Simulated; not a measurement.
# W2C at 4 levels of theory: results, times and hardware

The system is a crystal of composition W2C. A run at the PBE0 level (6 atoms, 4×4×6 k mesh) took 62 s, on 4 threads of an Arm Neoverse V1. Every run below took under five minutes.

Starting cell: 6 atoms, space group Pnnm, edges of 4.724, 5.294 and 3.045 Å, angles of 90°, 12.69 Å³ per atom. Relaxations at fixed volume, computed with an electronic-structure code. Settings: a 6×4×8 k mesh; no spin polarisation. Each run used 4 threads of an Arm Neoverse N1.

| Method | Basis | Gap (eV) | Wall time |
| --- | --- | --- | --- |
| revPBE | PAW, 420 eV | none | 18 s |
| r²SCAN | PAW, 500 eV | none | 42 s |

No ratio is drawn from the two times, since the runs differ in settings.

The cell is the same as at the start above. Single points with forces, stress, populations and fields on a grid, run with an electronic-structure code. Settings: plane waves to 420 eV with PAW; a 4×4×6 k mesh; no spin polarisation. Each one ran with 4 threads of an Arm Neoverse V1.

| Method | Gap (eV) | Pressure (GPa) | Largest force (eV/Å) | Wall time | Notes |
| --- | --- | --- | --- | --- | --- |
| PBE | none | −2.3 | 0.063 | 2.3 s |  |
| PBE0 | none | −10.9 | 0.108 | 62 s | also DOS |

No ratio is drawn from the two times, since the runs differ in settings.

The PBE0 run was launched with `dft run input.yaml --threads 4 --pin off --max-ram 8192MiB --backend cpu --events-out ev --progress --plain --runs-dir out`.

Times are wall-clock times, each measured once on a host shared with other jobs, which makes it rough. The times of the program are those of a development build of December 2026. Results belong to these settings; their convergence is not shown here.
